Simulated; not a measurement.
ZnCl2 at 2 levels of theory: results, times and hardware

The system is a crystal of composition ZnCl2. A run at the r²SCAN level (9 atoms, 6×6×4 k mesh) took 2.4 min, on 4 threads of an Arm Neoverse V1. Every run below took under five minutes.

Cell: 9 atoms, space group P3_121, edges of 6.357, 6.357 and 7.296 Å, angles of 90°, 90° and 120°, 28.37 Å³ per atom. Single points with forces, stress, bands on a path, DOS, Bader charges and populations, run with an electronic-structure code. Settings: a 6×6×4 k mesh; no spin polarisation. Each run used 4 threads of an Arm Neoverse V1.

Method  Basis        Gap (eV)  Pressure (GPa)  Largest force (eV/Å)  Wall time  Notes
PBE     PAW, 420 eV  3.91      0.0             0.009                 98 s       also fields on a grid
r²SCAN  PAW, 500 eV  4.55      −1.5            0.134                 2.4 min

No cost ratio is given, since the runs differ in settings.

The r²SCAN run was launched with:
    dft run input.yaml --threads 4 --pin off --max-ram 8192MiB --backend cpu --events-out ev --progress --plain --runs-dir out

Times are wall-clock times, each measured once on a host shared with other jobs, which makes it rough. The program was a development build of December 2026, and later builds may differ in speed. Gaps are read on the k mesh, which can miss the band edges. Results belong to these settings; their convergence is not shown here.
